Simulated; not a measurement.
The cost of calculations on W3Cl

The system is a periodic cell of composition W3Cl. A run at the r²SCAN level (8 atoms, 10×10×2 k mesh) finished in 16 min, on 1 thread of an Arm Neoverse V1.

Cell: 8 atoms, space group P1, edges of 3.172, 3.172 and 15.676 Å, angles of 94.1°, 95° and 90°, 19.59 Å³ per atom. Single points with forces, stress, bands on a path, DOS, Bader charges, populations and fields on a grid, computed with an electronic-structure code. Settings: a 10×10×2 k mesh; no spin polarisation. Each one ran with 1 thread of an Arm Neoverse V1.

Method  Basis        Gap (eV)  Pressure (GPa)  Largest force (eV/Å)  Wall time
PBE     PAW, 420 eV  none      0.0             0.002                 11 min
r²SCAN  PAW, 500 eV  none      −2.8            0.221                 16 min

No ratio is drawn from the two times, since the runs differ in settings.

The r²SCAN run was launched with:
    dft run input.yaml --threads 1 --pin off --max-ram 2560MiB --backend cpu --events-out ev --progress --plain --runs-dir out

Times are wall-clock times, each measured once on a shared host, where other jobs can slow it. The program was a development build of December 2026, and later builds may differ in speed. Results belong to these settings; their convergence is not shown here.
